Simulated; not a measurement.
# The cost of calculations on C4H4BrNOS

C4H4BrNOS (SMILES COc1scnc1Br) has 12 atoms, and is taken here as neutral and with spin multiplicity 1. A run at the CCSD(T)/def2-SVP level (154 basis functions) needed 5.3 min, on 2 threads of an AMD EPYC (Zen 3).

Neighbour distances include: C–Br 1.87 Å, C–S 1.74 Å, C–O 1.33 to 1.41 Å, C–N 1.29 to 1.35 Å. Single points, computed with an electronic-structure code. Hardware for each run: 2 threads of an AMD EPYC (Zen 3).

| Method | Basis | Energy (hartree) | Correlation energy (hartree) | Wall time | Notes |
| --- | --- | --- | --- | --- | --- |
| MP2 | def2-TZVPP (332 functions) | −3254.65296 | −1.52591 | 1.7 min | 20 frozen orbitals |
| CCSD(T) | def2-SVP (154 functions) | −3253.66039 | −1.31825 | 5.3 min | 20 frozen orbitals |

No cost ratio is given, since the runs differ in settings.

Another geometry was used too. Neighbour distances include: C–Br 1.89 Å, C–S 1.74 Å, C–O 1.34 to 1.42 Å, C–N 1.28 to 1.35 Å. Single point, computed with an electronic-structure code. Settings: def2-SVP (154 functions); no search from other starts. r²SCAN-D4 took 9.9 s on 2 threads of an AMD EPYC (Zen 3). Result: energy −3256.28247 hartree, HOMO–LUMO gap 4.15 eV.

The CCSD(T)/def2-SVP run was launched with `dft run input.yaml --threads 2 --pin off --max-ram 5220MiB --events-out events.jsonl --progress --plain --runs-dir runs`.

Times are wall-clock times, each measured once on a host shared with other jobs, which makes it rough. The times of the program are those of a development build of December 2026. Unless noted, its times include a search for a lower state from other starts. Results belong to these settings; their convergence is not shown here.
